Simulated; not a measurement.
Timings for COTeZn: PBE0 and CCSD(T)

COTeZn has 4 atoms, and is taken here as neutral and with spin multiplicity 1. A run at the CCSD(T)/def2-TZVP level (160 basis functions) took 50 s, on 2 threads of an Arm Neoverse V1. Every run below took under a minute.

Neighbour distances: Zn–Te 2.33 Å, Zn–C 2.01 Å, C–O 1.14 Å. Single points, run with an electronic-structure code. Settings: core potential. Hardware for each run: 2 threads of an Arm Neoverse V1.

Method   Basis                       Energy (hartree)  Correlation energy (hartree)  HOMO–LUMO gap (eV)  Dipole (D)  Wall time  Notes
PBE0     def2-TZVPD (187 functions)  −2160.43242       –                             2.34                5.95        7.2 s      also forces
CCSD(T)  def2-TZVP (160 functions)   −2159.01417       −1.42917                      –                   –           50 s       11 frozen orbitals

No ratio is drawn from the two times, since the runs differ in settings.

The CCSD(T)/def2-TZVP run was launched with:
    dft run input.yaml --threads 2 --pin off --max-ram 4350MiB --events-out events.jsonl --progress --plain --runs-dir runs

Times are wall-clock times, each measured once on a shared host, where other jobs can slow it. The program was a development build of December 2026, and later builds may differ in speed. Unless noted, its times include a search for a lower state from other starts. The results hold for the settings shown, and need not be converged.
